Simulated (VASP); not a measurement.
# Na8Cd4Cl15 at 2 levels of theory: results, times and hardware

The system is a supercell of composition Na8Cd4Cl15 with a charge of +1 per cell. A run at the HSE06 level (27 atoms, 1×1×1 k mesh) took 2.4 min in VASP, on one NVIDIA H100 GPU and 1 MPI rank on an AMD EPYC 7R13 (Zen 3). Every run below took under ten minutes.

Cell: 27 atoms, edges of 6.983, 11.869 and 7.833 Å, angles of 90°, 24.04 Å³ per atom. Single point with forces, stress and fields on a grid, computed with VASP 6.6.1. Settings: plane waves to 520 eV with PAW (Cd, Cl, Na_pv); a 1×1×1 k mesh; no spin polarisation. HSE06 (PRECFOCK = Fast) took 2.4 min on one NVIDIA H100 GPU and 1 MPI rank on an AMD EPYC 7R13 (Zen 3). Result: largest force 0.165 eV/Å.

The time of HSE06 includes a first step with PBE, which took 32 s.

Cell: 27 atoms, edges of 6.983, 11.869 and 7.833 Å, angles of 90°, 24.04 Å³ per atom. Its atoms' positions may differ from those above. Single point with forces and stress, computed with VASP 6.6.1. Settings: plane waves to 520 eV with PAW (Cd, Cl, Na_pv); a 1×1×1 k mesh; no spin polarisation. r²SCAN took 7.4 min with 1 MPI rank on an Intel Xeon Platinum 8259CL (Cascade Lake). Result: largest force 0.228 eV/Å.

The time of r²SCAN includes a first step with PBE, which took 1.9 min.

Each step of the HSE06 run was launched with `mpirun -np 1 vasp_gam > vasp.out`.

Each time is the wall time of a single run on a shared host, where other jobs can slow it. Other jobs may have used the GPU too. The 1×1×1 mesh is coarse, and a denser one would cost more. The results hold for the settings shown, and need not be converged.
